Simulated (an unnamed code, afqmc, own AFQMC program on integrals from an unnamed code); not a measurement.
# How long does AFQMC/HF take for GaSiH4SOBr?

GaSiH4SOBr has 9 atoms, and is taken here as neutral and with spin multiplicity 1. A run at the AFQMC/HF/def2-TZVP level (225 basis functions) needed 1.8 min in afqmc, on one NVIDIA H100 GPU and 4 threads of an AMD EPYC 7R13 (Zen 3), building on an earlier run.

Neighbour distances include: Ga–Br 2.28 Å, Ga–S 2.18 Å, Ga–O 1.77 Å, Si–O 1.66 Å. Single points, computed with the unnamed code.

| Method | Basis | Energy (hartree) | Correlation energy (hartree) | Hardware | Notes |
| --- | --- | --- | --- | --- | --- |
| PBE | def2-TZVP (225 functions) | −5263.45853 | – | 2 threads, AMD EPYC 7R13 (Zen 3) | unrestricted |
| r²SCAN | def2-TZVP (225 functions) | −5264.43464 | – | 2 threads, AMD EPYC 7R13 (Zen 3) | unrestricted |
| HF | def2-TZVP (225 functions) | −5259.56575 | – | 1 × NVIDIA H100 + 2 threads, AMD EPYC 7R13 (Zen 3) | unrestricted |
| B3LYP | def2-TZVP (225 functions) | −5264.66600 | – | 2 threads, AMD EPYC 7R13 (Zen 3) | unrestricted |
| PBE0 | def2-TZVP (225 functions) | −5263.65239 | – | 2 threads, AMD EPYC 7R13 (Zen 3) | unrestricted |
| ωB97M-V | def2-TZVP (225 functions) | −5264.23198 | – | 2 threads, AMD EPYC 7R13 (Zen 3) | unrestricted |
| B2PLYP | def2-TZVP (225 functions) | −5263.41940 | – | 2 threads, AMD EPYC 7R13 (Zen 3) | 39 frozen orbitals; unrestricted |
| CCSD(T) | def2-TZVPP (267 functions) | −5260.41932 | −0.85237 | 1 × NVIDIA H100 + 1 thread, AMD EPYC 7R13 (Zen 3) | 39 frozen orbitals |
| CCSD(T) | def2-QZVPP (495 functions) | −5260.59699 | −0.91649 | 1 × NVIDIA H100 + 1 thread, AMD EPYC 7R13 (Zen 3) | 39 frozen orbitals |

No ratio to PBE/def2-TZVP is drawn for the higher levels, because of different hardware or settings or searches for a lower state.

The geometry is the same as above. Single point, computed with afqmc (an in-house AFQMC program). Settings: def2-TZVP (225 functions); 30 correlated electrons; integrals made beforehand. AFQMC/HF (phaseless, with the HF trial state; statistical error 1.60 millihartree) took 1.8 min on one NVIDIA H100 GPU and 4 threads of an AMD EPYC 7R13 (Zen 3). Result: energy −5260.41192 hartree.

Neighbour distances at the start include: Ga–Br 2.28 Å, Ga–S 2.22 Å, Ga–O 1.75 Å, Si–O 1.64 Å. Geometry optimisation, computed with the unnamed code. Settings: def2-SVP (134 functions); PBE0 on one NVIDIA H100 GPU and 2 threads of an AMD EPYC 7R13 (Zen 3). Result: energy −5262.75623 hartree, dipole 1.12 D.

The AFQMC/HF/def2-TZVP run was launched with `afqmc ham --method phaseless --trial hf --walkers 400 --populations 10 --least-time 40 --time-step 0.005 --steps-per-block 20 --equilibration-blocks 112 --max-blocks 4000 --target-error 0.00165 --factor-cut 1e-05 --seed 6043 --taylor-order 6`.

Each time is the wall time of a single run on a shared host, where other jobs can slow it. Other jobs may have used the GPU too. The unnamed code was a development build of December 2026. The results hold for the settings shown, and need not be converged.
